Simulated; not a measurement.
# C2H5FGeSi at 3 levels of theory: results, times and hardware

C2H5FGeSi (SMILES C#C[SiH2][GeH2][F]) has 10 atoms, and is taken here as neutral and with spin multiplicity 1. A run at the CCSD(T)/def2-SVP level (117 basis functions) took 9.9 s, on 2 threads of an Intel Xeon 6975P-C (Granite Rapids). Every run below took under a minute.

Neighbour distances include: Ge–Si 2.39 Å, Ge–F 1.75 Å, Si–C 1.83 Å, C–C 1.22 Å. Single points, run with an electronic-structure code. Each run used 2 threads of an Intel Xeon 6975P-C (Granite Rapids).

| Method | Basis | Energy (hartree) | Correlation energy (hartree) | Wall time | Notes |
| --- | --- | --- | --- | --- | --- |
| MP2 | def2-TZVPP (253 functions) | −2543.37984 | −0.92764 | 5.7 s | 17 frozen orbitals |
| CCSD(T) | def2-SVP (117 functions) | −2542.68707 | −0.82164 | 9.9 s | 17 frozen orbitals |

No ratio is drawn from the two times, since the runs differ in settings.

Another geometry was used too. Neighbour distances include: Ge–Si 2.36 Å, Ge–F 1.77 Å, Si–C 1.85 Å, C–C 1.20 Å. Single point, computed with an electronic-structure code. Settings: def2-SVP (117 functions); no search from other starts. r²SCAN-D4 took 1.6 s on 2 threads of an Intel Xeon 6975P-C (Granite Rapids). Result: energy −2544.90385 hartree, HOMO–LUMO gap 5.69 eV.

The CCSD(T)/def2-SVP run was launched with `dft run input.yaml --threads 2 --pin off --max-ram 5220MiB --events-out events.jsonl --progress --plain --runs-dir runs`.

Times are wall-clock times, each measured once on a shared host, where other jobs can slow it. The program was a development build of December 2026, and later builds may differ in speed. Unless noted, its times include a search for a lower state from other starts. The results hold for the settings shown, and need not be converged.
